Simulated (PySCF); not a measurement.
# C5H11P at 2 levels of theory: results, times and hardware

C5H11P (SMILES CCPC1CC1) has 17 atoms, and is taken here as neutral and with spin multiplicity 1. An NMR calculation at the PBE0/pcSseg-1 level (164 basis functions) needed 17 s in PySCF, on 1 thread of an Intel Xeon Platinum 8488C (Sapphire Rapids). Every run below took under a minute.

Neighbour distances: C–P 1.84 to 1.86 Å, C–C 1.50 to 1.52 Å, P–H 1.43 Å, C–H 1.09 to 1.10 Å. NMR calculations, computed with PySCF 2.14.0 (with in-house routines). Settings: pcSseg-1 (164 functions); density fitting. Each one ran with 1 thread of an Intel Xeon Platinum 8488C (Sapphire Rapids).

| Method | Mean C shielding (ppm) | Mean H shielding (ppm) | HOMO–LUMO gap (eV) | Wall time | Notes |
| --- | --- | --- | --- | --- | --- |
| PBE | 166.9 | 30.14 | 5.48 | 25 s |  |
| PBE0 | 173.4 | 30.19 | 7.62 | 17 s | continuum solvent, chloroform |

No cost ratio is given, since the runs differ in settings.

Times are wall-clock times, each measured once on a host shared with other jobs, which makes it rough. Results belong to these settings; their convergence is not shown here.
